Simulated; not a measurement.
# How long does CCSD(T) take for C2H2N2Si?

C2H2N2Si has 7 atoms, and is taken here with a charge of +1 and with spin multiplicity 2. A run at the CCSD(T)/def2-TZVPP level (194 basis functions) took 3.4 min, on 4 threads of an Arm Neoverse V1. Every run below took under five minutes.

Neighbour distances: Si–C 1.84 Å, C–N 1.15 Å, Si–H 1.47 Å. Single points, computed with an electronic-structure code. Settings: unrestricted. Each run used 4 threads of an Arm Neoverse V1.

| Method | Basis | Energy (hartree) | Correlation energy (hartree) | Wall time | Notes |
| --- | --- | --- | --- | --- | --- |
| PBE-D4 | def2-TZVPP (194 functions) | −475.65786 | – | 23 s |  |
| r²SCAN-D4 | def2-TZVPP (194 functions) | −475.88739 | – | 26 s |  |
| B3LYP-D4 | def2-TZVPP (194 functions) | −476.04528 | – | 21 s |  |
| PBE0-D4 | def2-TZVPP (194 functions) | −475.66487 | – | 12 s |  |
| ωB97M-V | def2-TZVPP (194 functions) | −475.92591 | – | 36 s |  |
| B2PLYP | def2-TZVPP (194 functions) | −475.74581 | – | 28 s | 9 frozen orbitals |
| MP2 | def2-QZVPP (358 functions) | −475.15574 | −0.75838 | 2.5 min | 9 frozen orbitals |
| CCSD(T) | def2-TZVPP (194 functions) | −475.16807 | −0.78711 | 3.4 min | 9 frozen orbitals |

No ratio to PBE-D4/def2-TZVPP is drawn for the higher levels, because of different settings or searches for a lower state. The T1 diagnostic reaches 0.053, so coupled cluster is less dependable here than usual.

The CCSD(T)/def2-TZVPP run was launched with `dft run in.yaml --threads 4 --pin off --events-out ev --progress --plain --max-ram 10444MiB`.

Times are wall-clock times, each measured once on a host shared with other jobs, which makes it rough. The program was a development build of December 2026, and later builds may differ in speed. Unless noted, its times include a search for a lower state from other starts. The results hold for the settings shown, and need not be converged.
